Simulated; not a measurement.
# Timings for InAlSbHO: HF and r²SCAN

InAlSbHO (SMILES [OH][Al]1[In+][Sb-]1) has 5 atoms, and is taken here as neutral and with spin multiplicity 1. A run at the r²SCAN-D4/def2-SVP level (89 basis functions) took 3.6 s, on 1 thread of an Arm Neoverse V1.

Neighbour distances include: In–Sb 2.94 Å, Al–Sb 2.52 Å, In–Al 3.14 Å, Al–O 1.66 Å. Single points, run with an electronic-structure code. Each one ran with 1 thread of an Arm Neoverse V1.

| Method | Basis | Energy (hartree) | HOMO–LUMO gap (eV) | Wall time | Notes |
| --- | --- | --- | --- | --- | --- |
| r²SCAN-D4 | def2-SVP (89 functions) | −748.69174 | 1.58 | 3.6 s | no search from other starts; core potential |
| HF | STO-3G (69 functions) | −12247.64389 | – | 2.2 s |  |

No ratio is drawn from the two times, since the runs differ in settings.

The r²SCAN-D4/def2-SVP run was launched with `dft run input.yaml --threads 1 --pin off --max-ram 2610MiB --events-out events.jsonl --progress --plain --runs-dir runs`.

Times are wall-clock times, each measured once on a shared host, where other jobs can slow it. The times of the program are those of a development build of December 2026. Unless noted, its times include a search for a lower state from other starts. Results belong to these settings; their convergence is not shown here.
